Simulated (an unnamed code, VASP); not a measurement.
# What r²SCAN cost for Mg3GaSb3

The system is a crystal of composition Mg3GaSb3. A relaxation of cell and atoms at the r²SCAN+rVV10 level (7 atoms, 4×4×4 k mesh) needed 21 s in the unnamed code, on 4 threads of an Arm Neoverse V1.

Starting cell: 7 atoms, space group Pm-3m, edges of 5.678 Å, angles of 90°, 26.15 Å³ per atom. Relaxation of cell and atoms, computed with the unnamed code. Settings: plane waves to 500 eV with PAW; a 4×4×4 k mesh; no spin polarisation. r²SCAN+rVV10 took 21 s on 4 threads of an Arm Neoverse V1. Result: relaxed volume 26.39 Å³/atom, no gap.

The cell is the same as at the start above. Single point with fields on a grid, computed with VASP 6.6.1. Settings: plane waves to 600 eV with PAW (Ga_d, Mg, Sb); a 4×4×4 k mesh; no spin polarisation; PBEsol with 1 MPI rank on an Intel Xeon. Result: no gap, pressure 0.0 GPa.

The r²SCAN+rVV10 run was launched with `dft run input.yaml --threads 4 --pin off --max-ram 4608MiB --backend cpu --events-out ev --progress --plain --runs-dir out`.

Each time is the wall time of a single run on a host shared with other jobs, which makes it rough. The unnamed code was a development build of December 2026, and later builds may differ in speed. Results belong to these settings; their convergence is not shown here.
